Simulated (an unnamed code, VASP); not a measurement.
What PBE and G₀W₀+BSE@PBE cost for TiO

The system is a crystal of composition TiO. A run at the G₀W₀+BSE@PBE level (2 atoms, 6×6×5 k mesh) took 17 min in VASP, with 1 MPI rank on an AMD EPYC 7R43 (Zen 3).

Cell: 2 atoms, space group P-6m2, edges of 3.031, 3.031 and 3.238 Å, angles of 90°, 90° and 120°, 12.88 Å³ per atom. Single points, computed with VASP 6.6.1.

Method        Basis                         k mesh  Gap (eV)  Lowest direct exciton (eV)  Pressure (GPa)  Wall time  Hardware                                         Notes
PBE           PAW (O, Ti_sv), 520 eV        6×6×6   0.05      –                           −34.9           10 s       1 MPI rank, Intel Xeon 6975P-C (Granite Rapids)  spin-polarised; also forces, stress and populations
r²SCAN        PAW (O, Ti_sv), 520 eV        6×6×6   0.17      –                           −39.2           38 s       1 MPI rank, Intel Xeon 6975P-C (Granite Rapids)  spin-polarised; also forces, stress and populations
HF            PAW (O, Ti_sv), 520 eV        5×5×4   –         –                           −18.6           54 min     1 MPI rank, Intel Xeon 6975P-C (Granite Rapids)  no spin polarisation; also forces, stress and bands on a path
HSE06         PAW (O, Ti_sv), 520 eV        6×6×6   0.53      –                           −41.8           8.5 min    1 MPI rank, Intel Xeon 6975P-C (Granite Rapids)  PRECFOCK = Fast; no spin polarisation; also forces and stress
PBE0          PAW (O, Ti_sv), 520 eV        7×7×6   1.15      –                           −42.1           58 min     1 MPI rank, AMD EPYC (Zen 5)                     no spin polarisation; also forces, stress and fields on a grid
evGW₀@PBE     PAW (O_GW, Ti_sv_GW), 450 eV  6×6×5   0.68      –                           –               14 min     1 MPI rank, Intel Xeon 6975P-C (Granite Rapids)  71 bands; screening to 150 eV; 4 iterations; PRECFOCK = Fast; no spin polarisation
G₀W₀+BSE@PBE  PAW (O_GW, Ti_sv_GW), 450 eV  6×6×5   0.65      0.51                        –               17 min     1 MPI rank, AMD EPYC 7R43 (Zen 3)                71 bands; screening to 150 eV; BSE over 4 filled and 4 empty bands; PRECFOCK = Fast in GW; no spin polarisation

No ratio to PBE is drawn for the higher levels, because of different hardware or settings or possibly different loads on the hosts. The gap is 0.12 eV wider with r²SCAN than with PBE. The 0.68 eV of evGW₀@PBE is a quasiparticle gap; its starting point has 0.18 eV. The exciton of G₀W₀+BSE@PBE is to be compared with that run's direct quasiparticle gap of 0.67 eV. The times of r²SCAN, HF, HSE06 and PBE0 include a first step with PBE, which took 8.6 s, 2.7 s, 7.0 s and 11 s. Of the 17 min for G₀W₀+BSE@PBE, the GW step itself took 14 min and the BSE step took 3.0 min.

The starting cell is the same as above. Relaxations of cell and atoms, computed with the unnamed code. Settings: no spin polarisation.

Method  Basis        k mesh  Relaxed volume (Å³/atom)  Gap (eV)
PBE     PAW, 420 eV  6×6×6   9.77                      none
r²SCAN  PAW, 500 eV  6×6×6   9.59                      none
HF      PAW, 420 eV  5×5×4   11.37                     7.09
HSE06   PAW, 420 eV  5×5×4   9.45                      none

No ratio to PBE is drawn for r²SCAN or HSE06, since the runs differ in hardware and settings.

Each step of the G₀W₀+BSE@PBE run was launched with:
    mpirun -np 1 vasp_std > vasp.out

Times are wall-clock times, each measured once on a host shared with other jobs, which makes it rough. Gaps are read on the k mesh, which can miss the band edges. The 5×5×4 mesh is coarse, and a denser one would cost more. The results hold for the settings shown, and need not be converged.
